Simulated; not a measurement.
What LDA and CCSD(T) cost for C4H5Cl

C4H5Cl (SMILES CC1(Cl)C=C1) has 10 atoms, and is taken here as neutral and with spin multiplicity 1. A run at the CCSD(T)/def2-TZVPP level (236 basis functions) needed 89 s, on 4 threads of a virtual AMD Turin. Every run below took under five minutes.

Neighbour distances: C–Cl 1.82 Å, C–C 1.30 to 1.50 Å, C–H 1.08 to 1.09 Å. Single points, computed with an electronic-structure code. Hardware for each run: 4 threads of a virtual AMD Turin.

Method        Basis                       Energy (hartree)  Correlation energy (hartree)  HOMO–LUMO gap (eV)  Dipole (D)  Wall time  Notes
LDA           def2-TZVPP (236 functions)  −612.67990        –                             4.76                –           1.5 s
revPBE-D4     def2-TZVPP (236 functions)  −615.51861        –                             4.93                –           2.0 s
B97M-V        def2-TZVPP (236 functions)  −615.50661        –                             5.61                –           6.0 s
r²SCAN-D4     def2-TZVPP (236 functions)  −615.49381        –                             5.40                2.68        4.0 s      also forces
CAM-B3LYP-D4  def2-TZVPP (236 functions)  −615.54538        –                             9.83                –           3.5 s
HSE06-D4      def2-TZVPP (236 functions)  −615.26589        –                             6.49                –           3.5 s
PBE0-D4       def2-TZVPP (236 functions)  −615.28348        –                             7.28                –           3.0 s
PBE-QIDH      def2-TZVPP (236 functions)  −615.16653        –                             –                   –           6.5 s      9 frozen orbitals
MP2           def2-QZVPP (448 functions)  −614.78057        −0.90167                      –                   –           25 s       9 frozen orbitals
RPA@PBE       def2-TZVPP (236 functions)  −615.17761        −1.36547                      –                   –           4.0 s      9 frozen orbitals
CCSD(T)       def2-TZVPP (236 functions)  −614.78049        −0.92120                      –                   –           89 s       9 frozen orbitals

On like hardware and at like settings, PBE-QIDH/def2-TZVPP took about 4.5 times as long as LDA/def2-TZVPP, RPA@PBE/def2-TZVPP about 2.7 times and CCSD(T)/def2-TZVPP about 61 times. No ratio to LDA/def2-TZVPP is drawn for r²SCAN-D4/def2-TZVPP or MP2/def2-QZVPP, since the runs differ in settings.

Times are wall-clock times, each measured once on a shared host, where other jobs can slow it. The program was a development build of December 2026, and later builds may differ in speed. Unless noted, its times include a search for a lower state from other starts. The results hold for the settings shown, and need not be converged.
